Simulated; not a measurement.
# SnSiHClF2: results and run times by method

SnSiHClF2 has 6 atoms, and is taken here as neutral and with spin multiplicity 1. A run at the r²SCAN-D4/def2-SVP level (95 basis functions) took 1.6 s, on 1 thread of an Intel Xeon 6975P-C (Granite Rapids). Every run below took under ten seconds.

Neighbour distances: Sn–Si 2.82 Å, Sn–F 2.09 Å, Si–Cl 1.99 Å, Si–F 1.65 Å. No bond of normal length joins SnSiClF2 and H, which come within 2.22 Å. Single points, run with an electronic-structure code. Each one ran with 1 thread of an Intel Xeon 6975P-C (Granite Rapids).
- r²SCAN-D4 (def2-SVP, 95 functions; no search from other starts; core potential): 1.6 s; energy −1163.88622 hartree, HOMO–LUMO gap 2.46 eV
- HF (STO-3G, 56 functions): 0.82 s; energy −6900.03131 hartree

No ratio is drawn from the two times, since the runs differ in settings.

The r²SCAN-D4/def2-SVP run was launched with `dft run input.yaml --threads 1 --pin off --max-ram 2610MiB --events-out events.jsonl --progress --plain --runs-dir runs`.

Each time is the wall time of a single run on a shared host, where other jobs can slow it. The times of the program are those of a development build of December 2026. Unless noted, its times include a search for a lower state from other starts. The results hold for the settings shown, and need not be converged.
